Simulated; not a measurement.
# SnSiH3ClF: results and run times by method

SnSiH3ClF (SMILES [F][Sn]([SiH3])[Cl]) has 7 atoms, and is taken here as neutral and with spin multiplicity 2. A run at the CCSD(T)/def2-TZVPP level (207 basis functions) finished in 3.4 min, on 4 threads of an Intel Xeon Platinum 8488C (Sapphire Rapids). Every run below took under five minutes.

Neighbour distances: Sn–Cl 2.35 Å, Sn–Si 2.65 Å, Sn–F 1.93 Å, Si–H 1.48 Å. Single points, run with an electronic-structure code. Settings: unrestricted; core potential. Each one ran with 4 threads of an Intel Xeon Platinum 8488C (Sapphire Rapids).

| Method | Basis | Energy (hartree) | Correlation energy (hartree) | Dipole (D) | Wall time | Notes |
| --- | --- | --- | --- | --- | --- | --- |
| LDA | def2-TZVPP (207 functions) | −1062.12913 | – | – | 1.2 s |  |
| BLYP-D4 | def2-TZVPP (207 functions) | −1065.72297 | – | – | 1.9 s |  |
| B97M-V | def2-TZVPP (207 functions) | −1065.54200 | – | – | 7.0 s |  |
| r²SCAN-D4 | def2-TZVPP (207 functions) | −1065.75944 | – | 3.83 | 4.2 s | also forces |
| HSE06-D4 | def2-TZVPP (207 functions) | −1065.39241 | – | – | 3.6 s |  |
| PBE0-D4 | def2-TZVPP (207 functions) | −1065.41258 | – | – | 3.1 s |  |
| ωB97X-V | def2-TZVPP (207 functions) | −1065.60117 | – | – | 8.0 s |  |
| PBE-QIDH | def2-TZVPP (207 functions) | −1065.02516 | – | – | 4.7 s | 15 frozen orbitals |
| MP2 | def2-QZVPP (369 functions) | −1064.27005 | −1.13072 | – | 14 s | 15 frozen orbitals |
| RPA@PBE | def2-TZVPP (207 functions) | −1064.40469 | −1.36860 | – | 4.2 s | 15 frozen orbitals |
| CCSD(T) | def2-TZVPP (207 functions) | −1064.03596 | −0.92630 | – | 3.4 min | 15 frozen orbitals |

No ratio to LDA/def2-TZVPP is drawn for the higher levels, because of different settings or searches for a lower state.

The CCSD(T)/def2-TZVPP run was launched with `dft run in.yaml --threads 4 --pin off --events-out ev --progress --plain --max-ram 10444MiB`.

Each time is the wall time of a single run on a shared host, where other jobs can slow it. The program was a development build of December 2026, and later builds may differ in speed. Unless noted, its times include a search for a lower state from other starts. Results belong to these settings; their convergence is not shown here.
